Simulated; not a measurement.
# What LDA and CCSD(T) cost for CH6MgSi

CH6MgSi has 9 atoms, and is taken here as neutral and with spin multiplicity 1. A run at the CCSD(T)/def2-TZVPP level (189 basis functions) needed 29 s, on 4 threads of an Arm Neoverse V1, building on an earlier run. Every run below took under a minute.

Neighbour distances: Mg–Si 2.58 Å, Mg–C 2.08 Å, Si–H 1.50 Å, C–H 1.10 Å. Single points, computed with an electronic-structure code. Hardware for each run: 4 threads of an Arm Neoverse V1.

| Method | Basis | Energy (hartree) | Correlation energy (hartree) | HOMO–LUMO gap (eV) | Wall time | Notes |
| --- | --- | --- | --- | --- | --- | --- |
| LDA | def2-TZVP (136 functions) | −528.75435 | – | 4.06 | 0.50 s | no search from other starts; started from an earlier run |
| BLYP-D4 | def2-TZVP (136 functions) | −531.26828 | – | 4.04 | 0.90 s | no search from other starts; started from an earlier run |
| B97M-V | def2-TZVP (136 functions) | −531.16923 | – | 4.33 | 4.0 s | no search from other starts; started from an earlier run |
| r²SCAN-D4 | def2-TZVP (136 functions) | −531.20402 | – | 4.55 | 1.9 s | no search from other starts; started from an earlier run |
| HF | 6-31G (47 functions) | −529.79273 | – | 10.36 | 0.15 s | no search from other starts |
| B3LYP-D4 | def2-TZVP (136 functions) | −531.34782 | – | 5.39 | 1.1 s | no search from other starts; started from an earlier run |
| HSE06-D4 | def2-TZVP (136 functions) | −530.99270 | – | 5.04 | 1.1 s | no search from other starts; started from an earlier run |
| PBE0-D4 | def2-TZVP (136 functions) | −531.00821 | – | 5.79 | 1.1 s | no search from other starts; started from an earlier run |
| B2PLYP | def2-mTZVPP (90 functions) | −530.99986 | – | – | 2.1 s | 7 frozen orbitals; also forces |
| MP2 | def2-TZVP (136 functions) | −530.40266 | −0.49916 | – | 0.60 s | 7 frozen orbitals; no search from other starts; started from an earlier run |
| RPA@PBE | def2-TZVP (136 functions) | −530.74720 | −0.87640 | – | 1.6 s | 7 frozen orbitals; no search from other starts; started from an earlier run |
| CCSD(T) | def2-TZVPP (189 functions) | −530.48851 | −0.58345 | – | 29 s | 7 frozen orbitals; no search from other starts; started from an earlier run |

No ratio to LDA/def2-TZVP is drawn for the higher levels, because of different settings or a start from an earlier run.

The CCSD(T)/def2-TZVPP run was launched with `dft run in.yaml --threads 4 --pin off --events-out ev --progress --plain --max-ram 3916MiB`.

Times are wall-clock times, each measured once on a shared host, where other jobs can slow it. The times of the program are those of a development build of December 2026. Unless noted, its times include a search for a lower state from other starts. Results belong to these settings; their convergence is not shown here.
